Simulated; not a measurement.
# How long does CCSD(T) take for NaLi4?

NaLi4 has 5 atoms, and is taken here as neutral and with spin multiplicity 2. A run at the CCSD(T)/def2-TZVPD level (103 basis functions) finished in 19 s, on 4 threads of an Arm Neoverse V1, building on an earlier run. Every run below took under a minute.

Neighbour distances: Na–Li 3.24 to 3.32 Å, Li–Li 2.78 to 3.09 Å. Single points, computed with an electronic-structure code. Settings: unrestricted; no search from other starts; started from an earlier run. Each one ran with 4 threads of an Arm Neoverse V1.

| Method | Basis | Energy (hartree) | Correlation energy (hartree) | Dipole (D) | Wall time | Notes |
| --- | --- | --- | --- | --- | --- | --- |
| PBE | def2-TZVP (88 functions) | −192.13378 | – | 0.31 | 3.0 s | also forces |
| r²SCAN | def2-TZVP (88 functions) | −192.28461 | – | – | 4.4 s |  |
| CAM-B3LYP | def2-TZVP (88 functions) | −192.26112 | – | – | 4.7 s |  |
| r²SCANh | def2-TZVP (88 functions) | −192.28093 | – | – | 4.8 s |  |
| ωB97M-V | def2-TZVP (88 functions) | −192.26532 | – | – | 12 s |  |
| MP2 | def2-TZVP (88 functions) | −191.94753 | −0.32363 | – | 0.45 s | 1 frozen orbital |
| RPA@PBE | def2-TZVP (88 functions) | −192.23792 | −0.63590 | – | 1.7 s | 1 frozen orbital |
| CCSD(T) | def2-TZVPD (103 functions) | −192.00285 | −0.37852 | – | 19 s | 1 frozen orbital |

No ratio to PBE/def2-TZVP is drawn for the higher levels, since the runs differ in settings. ⟨S²⟩ of the unrestricted determinant reaches 1.68, against 0.75 for a pure spin state. The T1 diagnostic reaches 0.075, so coupled cluster is less dependable here than usual.

The CCSD(T)/def2-TZVPD run was launched with `dft run in.yaml --threads 4 --pin off --events-out ev --progress --plain --max-ram 3916MiB`.

Times are wall-clock times, each measured once on a host shared with other jobs, which makes it rough. The program was a development build of December 2026, and later builds may differ in speed. Results belong to these settings; their convergence is not shown here.
